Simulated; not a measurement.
# How long does PBE0 take for SrSe2?

SrSe2 has 3 atoms, and is taken here as neutral and with spin multiplicity 1. A run at the PBE0-D4/def2-TZVPD level (147 basis functions) finished in 2.5 s, on 4 threads of an Arm Neoverse V2, building on an earlier run. Every run below took under ten seconds.

Neighbour distances: Sr–Se 2.74 Å. Single points, run with an electronic-structure code. Settings: def2-TZVPD (147 functions); no search from other starts; core potential; started from an earlier run. Each one ran with 4 threads of an Arm Neoverse V2.

| Method | Energy (hartree) | HOMO–LUMO gap (eV) | Wall time |
| --- | --- | --- | --- |
| PBE-D4 | −4833.11730 | – | 1.5 s |
| r²SCAN-D4 | −4833.81952 | – | 3.7 s |
| PBE0-D4 | −4833.24266 | 1.11 | 2.5 s |

No ratio to PBE-D4 is drawn for r²SCAN-D4 or PBE0-D4, because of a start from an earlier run.

The PBE0-D4 run was launched with `dft run in.yaml --threads 4 --pin off --events-out ev --progress --plain --max-ram 3916MiB`.

Each time is the wall time of a single run on a shared host, where other jobs can slow it. The program was a development build of December 2026, and later builds may differ in speed. The results hold for the settings shown, and need not be converged.
